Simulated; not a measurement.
How long does CCSD(T) take for Si2F2?

Si2F2 has 4 atoms, and is taken here as neutral and with spin multiplicity 1. A run at the CCSD(T)/def2-TZVPP level (146 basis functions) took 13 s, on 4 threads of an Arm Neoverse V1, building on an earlier run. Every run below took under a minute.

Neighbour distances: Si–Si 2.57 Å, Si–F 1.64 Å. Single points, run with an electronic-structure code. Settings: no search from other starts. Each one ran with 4 threads of an Arm Neoverse V1.

Method        Basis                       Energy (hartree)  Correlation energy (hartree)  HOMO–LUMO gap (eV)  Wall time  Notes
LDA           def2-TZVP (136 functions)   −775.21629        –                             0.60                0.45 s     started from an earlier run
PBE-D4        def2-TZVP (136 functions)   −778.30827        –                             0.70                0.75 s     started from an earlier run
r²SCAN-D4     def2-TZVP (136 functions)   −778.63868        –                             0.95                1.6 s      started from an earlier run
HF            6-31G (44 functions)        −776.59833        –                             7.60                0.15 s
BHLYP-D4      def2-TZVP (136 functions)   −778.71684        –                             4.25                0.95 s     started from an earlier run
CAM-B3LYP-D4  def2-TZVP (136 functions)   −778.75494        –                             4.76                0.95 s     started from an earlier run
r²SCAN0-D4    def2-TZVP (136 functions)   −778.59975        –                             2.62                1.8 s      started from an earlier run
PBE-QIDH      def2-TZVP (136 functions)   −778.13951        –                             –                   1.8 s      12 frozen orbitals; started from an earlier run
MP2           def2-TZVP (136 functions)   −777.53653        −0.68103                      –                   0.90 s     12 frozen orbitals; started from an earlier run
RPA@PBE       def2-TZVP (136 functions)   −777.88658        −1.09040                      –                   2.5 s      12 frozen orbitals; started from an earlier run
CCSD(T)       def2-TZVPP (146 functions)  −777.59161        −0.73573                      –                   13 s       12 frozen orbitals; started from an earlier run

No ratio to PBE-D4/def2-TZVP is drawn for the higher levels, because of different settings or a start from an earlier run.

The CCSD(T)/def2-TZVPP run was launched with:
    dft run in.yaml --threads 4 --pin off --events-out ev --progress --plain --max-ram 3916MiB

Each time is the wall time of a single run on a shared host, where other jobs can slow it. The program was a development build of December 2026, and later builds may differ in speed. The results hold for the settings shown, and need not be converged.
